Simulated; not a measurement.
# Al8Si8C8: results and run times by method

The system is an interface cell of composition Al8Si8C8. A run at the HSE06 level (24 atoms, 6×6×1 k mesh) took 43 s, on 8 threads of an Intel Xeon Platinum 8259CL (Cascade Lake), building on an earlier run. Every run below took under a minute.

Cell: 24 atoms, edges of 3.081, 3.081 and 37.405 Å, angles of 90°, 90° and 120°. Single points, computed with an electronic-structure code. Settings: plane waves to 420 eV with PAW; no spin polarisation. Each one ran with 8 threads of an Intel Xeon Platinum 8259CL (Cascade Lake).

| Method | k mesh | Gap (eV) | Wall time | Notes |
| --- | --- | --- | --- | --- |
| PBE | 12×12×1 | none | 4.6 s |  |
| HSE06 | 6×6×1 | none | 43 s | started from an earlier run; also fields on a grid |

No cost ratio is given, since the runs differ in settings.

The HSE06 run was launched with `dft run input.yaml --threads 8 --pin off --max-ram 23552MiB --backend cpu --events-out ev --progress --plain --runs-dir out`.

Times are wall-clock times, each measured once on a host shared with other jobs, which makes it rough. The program was a development build of December 2026, and later builds may differ in speed. Results belong to these settings; their convergence is not shown here.
